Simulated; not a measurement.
CH4F3NSn: results and run times by method

CH4F3NSn (SMILES C[NH][Sn]([F])([F])[F]) has 10 atoms, and is taken here as neutral and with spin multiplicity 1. A run at the CCSD(T)/def2-TZVPP level (261 basis functions) needed 8.6 min, on 4 threads of an Arm Neoverse V2. Every run below took under ten minutes.

Neighbour distances include: Sn–F 1.89 to 1.90 Å, Sn–N 1.98 Å, C–N 1.46 Å, N–H 1.01 Å. Single points, run with an electronic-structure code. Settings: core potential. Each run used 4 threads of an Arm Neoverse V2.

Method     Basis                       Energy (hartree)  Correlation energy (hartree)  HOMO–LUMO gap (eV)  Dipole (D)  Wall time  Notes
LDA        def2-TZVPP (261 functions)  −606.30317        –                             3.12                –           1.2 s
revPBE-D4  def2-TZVPP (261 functions)  −609.29879        –                             3.41                –           2.1 s
B97M-V     def2-TZVPP (261 functions)  −609.25280        –                             3.91                –           10 s
r²SCAN-D4  def2-TZVPP (261 functions)  −609.27508        –                             3.88                4.16        4.8 s      also forces
HSE06-D4   def2-TZVPP (261 functions)  −608.95971        –                             5.01                –           3.8 s
PBE0-D4    def2-TZVPP (261 functions)  −608.97877        –                             5.79                –           3.3 s
ωB97X-V    def2-TZVPP (261 functions)  −609.22069        –                             10.46               –           9.0 s
B2PLYP     def2-TZVPP (261 functions)  −608.92524        –                             –                   –           7.5 s      9 frozen orbitals
MP2        def2-QZVPP (487 functions)  −608.37562        −1.77052                      –                   –           26 s       9 frozen orbitals
RPA@PBE    def2-TZVPP (261 functions)  −608.66602        −2.17827                      –                   –           8.0 s      9 frozen orbitals
CCSD(T)    def2-TZVPP (261 functions)  −608.08987        −1.50870                      –                   –           8.6 min    9 frozen orbitals

With matching settings and hardware, B2PLYP/def2-TZVPP took about 6.0 times as long as LDA/def2-TZVPP, RPA@PBE/def2-TZVPP about 6.4 times and CCSD(T)/def2-TZVPP about 410 times. No ratio to LDA/def2-TZVPP is drawn for r²SCAN-D4/def2-TZVPP or MP2/def2-QZVPP, since the runs differ in settings.

The CCSD(T)/def2-TZVPP run was launched with:
    dft run in.yaml --threads 4 --pin off --events-out ev --progress --plain --max-ram 11315MiB

Each time is the wall time of a single run on a shared host, where other jobs can slow it. The times of the program are those of a development build of December 2026. Unless noted, its times include a search for a lower state from other starts. Results belong to these settings; their convergence is not shown here.
